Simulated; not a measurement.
# What PBE and HSE06 cost for SrSn7O15

The system is a supercell of composition SrSn7O15 with a charge of +1 per cell. A run at the HSE06 level (23 atoms, 1×1×1 shifted k mesh) finished in 37 s, on 8 threads of an Intel Xeon Platinum 8559C (Emerald Rapids), building on an earlier run. Every run below took under a minute.

Cell: 23 atoms, edges of 6.827, 6.827 and 6.476 Å, angles of 90°, 13.12 Å³ per atom. Single points with forces, run with an electronic-structure code. Settings: a 1×1×1 shifted k mesh; spin-polarised; total moment held. Each one ran with 8 threads of an Intel Xeon Platinum 8559C (Emerald Rapids).

| Method | Basis | Gap (eV) | Largest force (eV/Å) | Net moment (μB) | Wall time | Notes |
| --- | --- | --- | --- | --- | --- | --- |
| PBE | PAW (an earlier set), 550 eV | 0.44 | 0.031 | 1.00 | 4.8 s |  |
| r²SCAN | PAW (an earlier set), 500 eV | 0.73 | 0.380 | 1.00 | 6.0 s |  |
| HSE06 | PAW (an earlier set), 420 eV | 1.95 | 0.667 | 1.00 | 37 s | started from an earlier run; also populations, field gradients and analysis of states |

No ratio to PBE is drawn for r²SCAN or HSE06, since the runs differ in settings.

The HSE06 run was launched with `dft run input.yaml --threads 8 --pin off --max-ram 19783MiB --backend cpu --events-out ev --progress --plain --runs-dir out`.

Each time is the wall time of a single run on a shared host, where other jobs can slow it. The program was a development build of December 2026, and later builds may differ in speed. With spin, its times can include a search for a lower state. Gaps lie between the cell's highest filled and lowest empty level on the k mesh. The 1×1×1 mesh is coarse, and a denser one would cost more. Results belong to these settings; their convergence is not shown here.
